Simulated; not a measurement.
# What PBE and PBE0 cost for Al7P8H24

Al7P8H24 has 39 atoms, and is taken here with a charge of +1 and with spin multiplicity 3, which need not be its ground state. A run at the PBE0-D4/def2-TZVP level (699 basis functions) took 28 s, on one NVIDIA H100 GPU and 2 threads of an AMD EPYC 7R13 (Zen 3). Every run below took under a minute.

Neighbour distances: Al–P 2.34 to 2.48 Å, P–H 1.42 to 1.43 Å, Al–H 1.58 to 1.59 Å. Single points, computed with an electronic-structure code. Settings: def2-TZVP (699 functions); unrestricted; no search from other starts; density fitting. Hardware for each run: one NVIDIA H100 GPU and 2 threads of an AMD EPYC 7R13 (Zen 3).
- PBE-D4 (started from an earlier run): 21 s; energy −4440.12324 hartree
- PBE0-D4: 28 s; energy −4440.52698 hartree

No cost ratio is given, since the runs differ in settings.

The PBE0-D4 run was launched with `dft run in.yaml --threads 2 --pin off --events-out ev --progress --plain --max-ram 32768MiB --backend cuda --devices 0, --max-vram 18GiB`.

Each time is the wall time of a single run on a shared host, where other jobs can slow it. Other jobs may have used the GPU too. The times of the program are those of a development build of December 2026. Results belong to these settings; their convergence is not shown here.
